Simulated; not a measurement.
# What PBE and r²SCAN cost for LaTl

The system is a crystal of composition LaTl. A run at the r²SCAN level (8 atoms, 6×6×6 k mesh) finished in 74 s, on 1 thread of an Intel Xeon at 2.7 GHz.

Cell: 8 atoms, space group P2_13, edges of 6.403 Å, angles of 90°, 32.82 Å³ per atom. Single points with forces and stress, run with an electronic-structure code. Settings: a 6×6×6 k mesh; no spin polarisation. Hardware for each run: 1 thread of an Intel Xeon at 2.7 GHz.
- PBE (plane waves to 420 eV with PAW; also bands on a path, DOS, Bader charges, populations and fields on a grid): 4.1 min; no gap, pressure 0.0 GPa, largest force 0.005 eV/Å
- r²SCAN (plane waves to 500 eV with PAW): 74 s; no gap, pressure −0.6 GPa, largest force 0.090 eV/Å

No ratio is drawn from the two times, since the runs differ in settings.

The r²SCAN run was launched with `dft run input.yaml --threads 1 --pin off --max-ram 2560MiB --backend cpu --events-out ev --progress --plain --runs-dir out`.

Times are wall-clock times, each measured once on a host shared with other jobs, which makes it rough. The program was a development build of December 2026, and later builds may differ in speed. Results belong to these settings; their convergence is not shown here.
